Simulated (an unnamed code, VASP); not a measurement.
# Cd16S15 at 3 levels of theory: results, times and hardware

The system is a supercell of composition Cd16S15. A run at the PBE0 level (31 atoms, 1×1×1 k mesh) finished in 12 min in VASP, with 1 MPI rank on an Intel Xeon.

Cell: 31 atoms, edges of 8.328, 8.328 and 13.535 Å, angles of 90°, 90° and 120°, 26.22 Å³ per atom. Single points with forces and stress, run with VASP 6.6.1. Settings: plane waves to 400 eV with PAW (Cd, S); a 1×1×1 k mesh; no spin polarisation.

| Method | Gap (eV) | Pressure (GPa) | Largest force (eV/Å) | Wall time | Hardware | Notes |
| --- | --- | --- | --- | --- | --- | --- |
| PBE | 1.67 | 1.2 | 0.039 | 3.0 min | 1 MPI rank, Intel Xeon Platinum 8481C (Sapphire Rapids) |  |
| PBE0 | 2.68 | −0.5 | 0.188 | 12 min | 1 MPI rank, Intel Xeon | PRECFOCK = Fast; also fields on a grid |

No cost ratio is given, since the runs differ in hardware and settings. The gap is 1.01 eV wider with PBE0 than with PBE. The time of PBE0 includes a first step with PBE, which took 2.1 min.

Cell: 31 atoms, edges of 8.328, 8.328 and 13.535 Å, angles of 90°, 90° and 120°, 26.22 Å³ per atom. Its atoms' positions may differ from those above. Single points with forces, computed with the unnamed code. Settings: no spin polarisation. Each one ran with 8 threads of an Intel Xeon 6975P-C (Granite Rapids).

| Method | Basis | k mesh | Gap (eV) | Largest force (eV/Å) |
| --- | --- | --- | --- | --- |
| PBE | PAW (an earlier set), 420 eV | 2×2×2 shifted | 2.03 | 0.171 |
| r²SCAN | PAW (an earlier set), 500 eV | 1×1×1 shifted | 2.65 | 0.035 |

Each step of the PBE0 run was launched with `mpirun -np 1 vasp_gam > vasp.out`.

Each time is the wall time of a single run on a shared host, where other jobs can slow it. Gaps lie between the cell's highest filled and lowest empty level on the k mesh. The 1×1×1 mesh is coarse, and a denser one would cost more. The results hold for the settings shown, and need not be converged.
